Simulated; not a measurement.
# Ga2Sn2O3 at 2 levels of theory: results, times and hardware

The system is a crystal of composition Ga2Sn2O3. A run at the r²SCAN level (7 atoms, 12×12×12 k mesh) took 2.1 min, on 1 thread of an Arm Neoverse V2.

Cell: 7 atoms, space group R-3m, edges of 14.564 Å, angles of 12.3°, 17.27 Å³ per atom. Single points with forces and stress, computed with an electronic-structure code. Settings: a 12×12×12 k mesh; no spin polarisation. Hardware for each run: 1 thread of an Arm Neoverse V2.

| Method | Basis | Gap (eV) | Pressure (GPa) | Largest force (eV/Å) | Wall time | Notes |
| --- | --- | --- | --- | --- | --- | --- |
| PBE | PAW, 420 eV | none | 0.0 | 0.001 | 4.0 min | also bands on a path, DOS, Bader charges, populations and fields on a grid |
| r²SCAN | PAW, 500 eV | none | −4.3 | 0.474 | 2.1 min |  |

No ratio is drawn from the two times, since the runs differ in settings.

The r²SCAN run was launched with `dft run input.yaml --threads 1 --pin off --max-ram 2560MiB --backend cpu --events-out ev --progress --plain --runs-dir out`.

Each time is the wall time of a single run on a host shared with other jobs, which makes it rough. The times of the program are those of a development build of December 2026. The results hold for the settings shown, and need not be converged.
